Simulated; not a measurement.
# TiH4SO3 at 11 levels of theory: results, times and hardware

TiH4SO3 (SMILES [OH][Ti]([OH])([OH])[SH]) has 9 atoms, and is taken here as neutral and with spin multiplicity 1. A run at the CCSD(T)/def2-TZVPP level (255 basis functions) needed 6.0 min, on 4 threads of an Arm Neoverse V1.

Neighbour distances: Ti–S 2.31 Å, Ti–O 1.78 to 1.79 Å, S–H 1.35 Å, O–H 0.96 Å. Single points, computed with an electronic-structure code. Each one ran with 4 threads of an Arm Neoverse V1.

| Method | Basis | Energy (hartree) | Correlation energy (hartree) | HOMO–LUMO gap (eV) | Dipole (D) | Wall time | Notes |
| --- | --- | --- | --- | --- | --- | --- | --- |
| LDA | def2-TZVPP (255 functions) | −1471.06973 | – | 3.30 | – | 1.8 s |  |
| revPBE-D4 | def2-TZVPP (255 functions) | −1475.86161 | – | 3.38 | – | 2.9 s |  |
| B97M-V | def2-TZVPP (255 functions) | −1475.69298 | – | 3.79 | – | 13 s |  |
| r²SCAN-D4 | def2-TZVPP (255 functions) | −1475.92452 | – | 3.73 | 2.95 | 7.5 s | also forces |
| HSE06-D4 | def2-TZVPP (255 functions) | −1475.46763 | – | 4.76 | – | 4.6 s |  |
| PBE0-D4 | def2-TZVPP (255 functions) | −1475.49352 | – | 5.54 | – | 4.5 s |  |
| r²SCAN0-D4 | def2-TZVPP (255 functions) | −1475.83637 | – | 5.80 | – | 8.0 s |  |
| B2PLYP | def2-TZVPP (255 functions) | −1475.64354 | – | – | – | 8.5 s | 13 frozen orbitals |
| MP2 | def2-QZVPP (454 functions) | −1474.66003 | −1.45578 | – | – | 30 s | 13 frozen orbitals |
| RPA@PBE | def2-TZVPP (255 functions) | −1475.13041 | −2.08435 | – | – | 8.5 s | 13 frozen orbitals |
| CCSD(T) | def2-TZVPP (255 functions) | −1474.59268 | −1.42532 | – | – | 6.0 min | 13 frozen orbitals |

With matching settings and hardware, B2PLYP/def2-TZVPP took about 4.7 times as long as LDA/def2-TZVPP, RPA@PBE/def2-TZVPP about 4.7 times and CCSD(T)/def2-TZVPP about 200 times. No ratio to LDA/def2-TZVPP is drawn for r²SCAN-D4/def2-TZVPP or MP2/def2-QZVPP, since the runs differ in settings.

The CCSD(T)/def2-TZVPP run was launched with `dft run in.yaml --threads 4 --pin off --events-out ev --progress --plain --max-ram 10444MiB`.

Each time is the wall time of a single run on a host shared with other jobs, which makes it rough. The times of the program are those of a development build of December 2026. Unless noted, its times include a search for a lower state from other starts. The results hold for the settings shown, and need not be converged.
